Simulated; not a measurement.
# The cost of calculations on C2NaOTe

C2NaOTe (SMILES [Te-]O[C]1=[C+][Na-]1) has 5 atoms, and is taken here with a charge of −1 and with spin multiplicity 1. A run at the r²SCAN-D4/def2-SVPD level (116 basis functions) needed 2.7 s, on 2 threads of an Arm Neoverse V1. Every run below took under ten seconds.

Neighbour distances: Te–O 2.16 Å, Na–C 2.15 to 2.43 Å, C–O 1.30 Å, C–C 1.23 Å. Single points, computed with an electronic-structure code. Each run used 2 threads of an Arm Neoverse V1.

| Method | Basis | Energy (hartree) | Wall time | Notes |
| --- | --- | --- | --- | --- |
| r²SCAN-D4 | def2-SVPD (116 functions) | −581.51550 | 2.7 s | no search from other starts; core potential |
| HF | STO-3G (51 functions) | −6855.37231 | 0.38 s |  |

No cost ratio is given, since the runs differ in settings.

The r²SCAN-D4/def2-SVPD run was launched with `dft run input.yaml --threads 2 --pin off --max-ram 4350MiB --events-out events.jsonl --progress --plain --runs-dir runs`.

Each time is the wall time of a single run on a shared host, where other jobs can slow it. The times of the program are those of a development build of December 2026. Unless noted, its times include a search for a lower state from other starts. Results belong to these settings; their convergence is not shown here.
